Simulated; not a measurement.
# The cost of calculations on C6F5O3S

C6F5O3S (SMILES O=S(=O)([O-])c1c(F)c(F)c(F)c(F)c1F) has 15 atoms, and is taken here with a charge of −1 and with spin multiplicity 1. A run at the MP2/def2-SVPD level (331 basis functions) finished in 31 s, on 4 threads of an Arm Neoverse V1, building on an earlier run. Every run below took under a minute.

Neighbour distances: S–O 1.49 Å, C–S 1.90 Å, C–F 1.34 to 1.35 Å, C–C 1.40 to 1.41 Å. Single points, computed with an electronic-structure code. Settings: no search from other starts; started from an earlier run. Each run used 4 threads of an Arm Neoverse V1.

| Method | Basis | Energy (hartree) | Correlation energy (hartree) | HOMO–LUMO gap (eV) | Wall time | Notes |
| --- | --- | --- | --- | --- | --- | --- |
| PBE-D4 | def2-SVPD (331 functions) | −1349.85282 | – | 3.07 | 11 s |  |
| r²SCAN-D4 | def2-SVP (214 functions) | −1350.37626 | – | 3.26 | 10 s | also forces |
| PBE0-D4 | def2-SVPD (331 functions) | −1349.84170 | – | 5.47 | 21 s |  |
| MP2 | def2-SVPD (331 functions) | −1348.10247 | −2.49714 | – | 31 s | 19 frozen orbitals |

No ratio to PBE-D4/def2-SVPD is drawn for r²SCAN-D4/def2-SVP, PBE0-D4/def2-SVPD or MP2/def2-SVPD, because of different settings or a start from an earlier run.

The MP2/def2-SVPD run was launched with `dft run in.yaml --threads 4 --pin off --events-out ev --progress --plain --max-ram 6963MiB`.

Times are wall-clock times, each measured once on a host shared with other jobs, which makes it rough. The times of the program are those of a development build of December 2026. Results belong to these settings; their convergence is not shown here.
